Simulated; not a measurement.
# Timings for CH7AsSi: PBEsol, PBE0 and more

CH7AsSi has 10 atoms, and is taken here with a charge of +1 and with spin multiplicity 2. A run at the PBE0/def2-TZVPD level (197 basis functions) needed 13 s, on 2 threads of an Arm Neoverse V1. Every run below took under five minutes.

Neighbour distances include: Si–As 2.37 Å, Si–C 1.87 Å, As–H 1.52 Å, Si–H 1.49 Å. Single points with forces, run with an electronic-structure code. Settings: unrestricted. Each one ran with 2 threads of an Arm Neoverse V2.
- PBEsol (aug-cc-pVTZ, 316 functions): 1.9 min; energy −2564.57287 hartree
- r²SCAN-D3(BJ) (def2-mTZVPP, 117 functions; no search from other starts; scalar-relativistic): 14 s; energy −2587.31671 hartree

No ratio is drawn from the two times, since the runs differ in settings.

Another geometry was used too. Neighbour distances include: Si–As 2.38 Å, Si–C 1.88 Å, As–H 1.53 Å, Si–H 1.50 Å. Single point, run with an electronic-structure code. Settings: def2-TZVPD (197 functions); unrestricted. PBE0 took 13 s on 2 threads of an Arm Neoverse V1. Result: energy −2566.92658 hartree.

The PBE0/def2-TZVPD run was launched with `dft run input.yaml --threads 2 --pin off --max-ram 4350MiB --events-out events.jsonl --progress --plain --runs-dir runs`.

Each time is the wall time of a single run on a host shared with other jobs, which makes it rough. The times of the program are those of a development build of December 2026. Unless noted, its times include a search for a lower state from other starts. The results hold for the settings shown, and need not be converged.
